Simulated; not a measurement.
# Sn7HO16: results and run times by method

The system is a supercell of composition Sn7HO16. A run at the HSE06 level (24 atoms, 1×1×1 shifted k mesh) needed 1.7 min, on 8 threads of an Intel Xeon Platinum 8375C (Ice Lake), building on an earlier run. Every run below took under five minutes.

Cell: 24 atoms, edges of 6.827, 6.827 and 6.476 Å, angles of 90°, 12.58 Å³ per atom. Single points with forces, run with an electronic-structure code. Settings: a 1×1×1 shifted k mesh; spin-polarised; total moment held. Each run used 8 threads of an Intel Xeon Platinum 8375C (Ice Lake).

| Method | Basis | Gap (eV) | Largest force (eV/Å) | Net moment (μB) | Wall time | Notes |
| --- | --- | --- | --- | --- | --- | --- |
| PBE | PAW (an earlier set), 550 eV | 0.15 | 0.026 | 1.00 | 6.8 s |  |
| r²SCAN | PAW (an earlier set), 500 eV | 0.25 | 1.050 | 1.00 | 8.3 s |  |
| HSE06 | PAW (an earlier set), 420 eV | 1.03 | 2.211 | 1.00 | 1.7 min | started from an earlier run; also populations, field gradients and analysis of states |

No ratio to PBE is drawn for r²SCAN or HSE06, since the runs differ in settings.

The HSE06 run was launched with `dft run input.yaml --threads 8 --pin off --max-ram 19783MiB --backend cpu --events-out ev --progress --plain --runs-dir out`.

Each time is the wall time of a single run on a shared host, where other jobs can slow it. The program was a development build of December 2026, and later builds may differ in speed. With spin, its times can include a search for a lower state. Gaps lie between the cell's highest filled and lowest empty level on the k mesh. The 1×1×1 mesh is coarse, and a denser one would cost more. Results belong to these settings; their convergence is not shown here.
